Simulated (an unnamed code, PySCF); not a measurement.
# The cost of calculations on C3H10B2

C3H10B2 (SMILES BCBCC) has 15 atoms, and is taken here as neutral and with spin multiplicity 1. A run at the CCSD(T)/def2-TZVPP level (295 basis functions) took 13 min in the unnamed code, on 4 threads of an Arm Neoverse V1.

Neighbour distances: C–C 1.52 Å, B–C 1.54 to 1.57 Å, C–H 1.09 to 1.10 Å, B–H 1.20 Å. Single points, run with the unnamed code. Hardware for each run: 4 threads of an Arm Neoverse V1.

| Method | Basis | Energy (hartree) | Correlation energy (hartree) | HOMO–LUMO gap (eV) | Dipole (D) | Wall time | Notes |
| --- | --- | --- | --- | --- | --- | --- | --- |
| PBE-D4 | def2-TZVPP (295 functions) | −169.80822 | – | 4.54 | 1.18 | 3.1 s | also forces |
| r²SCAN-D4 | def2-TZVPP (295 functions) | −169.95701 | – | 5.17 | 1.14 | 5.5 s | also forces |
| PBE0-D4 | def2-TZVPP (295 functions) | −169.85145 | – | 6.86 | – | 3.3 s |  |
| ωB97M-V | def2-TZVPP (295 functions) | −169.96170 | – | 11.07 | 1.06 | 13 s | also forces |
| ωB97X-V | def2-TZVPP (295 functions) | −170.02885 | – | 11.46 | – | 9.0 s |  |
| B2PLYP | def2-TZVPP (295 functions) | −169.89618 | – | – | – | 6.5 s | 5 frozen orbitals |
| MP2 | def2-QZVPP (585 functions) | −169.62179 | −0.77583 | – | – | 34 s | 5 frozen orbitals |
| CCSD(T) | def2-TZVPP (295 functions) | −169.66057 | −0.82288 | – | – | 13 min | 5 frozen orbitals |

At the same numerical settings on the same kind of machine, r²SCAN-D4/def2-TZVPP took about 1.8 times as long as PBE-D4/def2-TZVPP, and ωB97M-V/def2-TZVPP about 4.2 times. No ratio to PBE-D4/def2-TZVPP is drawn for the other higher levels, since the runs differ in settings.

Another geometry was used too. Neighbour distances: C–C 1.53 Å, B–C 1.56 to 1.58 Å, C–H 1.09 to 1.10 Å, B–H 1.17 Å. TDDFT calculations with polarisability, computed with PySCF 2.14.0 (with in-house routines). Settings: def2-SVPD (180 functions); density fitting.

| Method | Lowest singlet excitation (eV) | HOMO–LUMO gap (eV) | Notes |
| --- | --- | --- | --- |
| PBE | 4.37 | 4.25 | 1 singlet and 2 triplets; continuum solvent, chloroform |
| PBE0 | 5.14 | 6.61 | 6 singlets and 2 triplets |

The CCSD(T)/def2-TZVPP run was launched with `dft run in.yaml --threads 4 --pin off --events-out ev --progress --plain --max-ram 10444MiB`.

Each time is the wall time of a single run on a host shared with other jobs, which makes it rough. The unnamed code was a development build of December 2026, and later builds may differ in speed. Unless noted, its times include a search for a lower state from other starts. The results hold for the settings shown, and need not be converged.
